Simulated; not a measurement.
Timings for AlSi2H4F2: HF and r²SCAN

AlSi2H4F2 has 9 atoms, and is taken here with a charge of +1 and with spin multiplicity 1. A run at the r²SCAN-D4/def2-SVP level (102 basis functions) took 1.9 s, on 2 threads of an Intel Xeon Platinum 8259CL (Cascade Lake). Every run below took under ten seconds.

Neighbour distances include: Si–Si 2.33 Å, Si–F 1.59 Å, Al–F 1.67 Å, Si–H 1.47 to 1.51 Å. No bond of normal length joins AlH2F and Si2H2F, which come within 2.61 Å. Single points, run with an electronic-structure code. Each one ran with 2 threads of an Intel Xeon Platinum 8259CL (Cascade Lake).

Method     Basis                     Energy (hartree)  HOMO–LUMO gap (eV)  Wall time  Notes
r²SCAN-D4  def2-SVP (102 functions)  −1022.64384       1.69                1.9 s      no search from other starts
HF         STO-3G (41 functions)     −1008.41487       –                   0.40 s

No ratio is drawn from the two times, since the runs differ in settings.

The r²SCAN-D4/def2-SVP run was launched with:
    dft run input.yaml --threads 2 --pin off --max-ram 4350MiB --events-out events.jsonl --progress --plain --runs-dir runs

Each time is the wall time of a single run on a shared host, where other jobs can slow it. The times of the program are those of a development build of December 2026. Unless noted, its times include a search for a lower state from other starts. The results hold for the settings shown, and need not be converged.
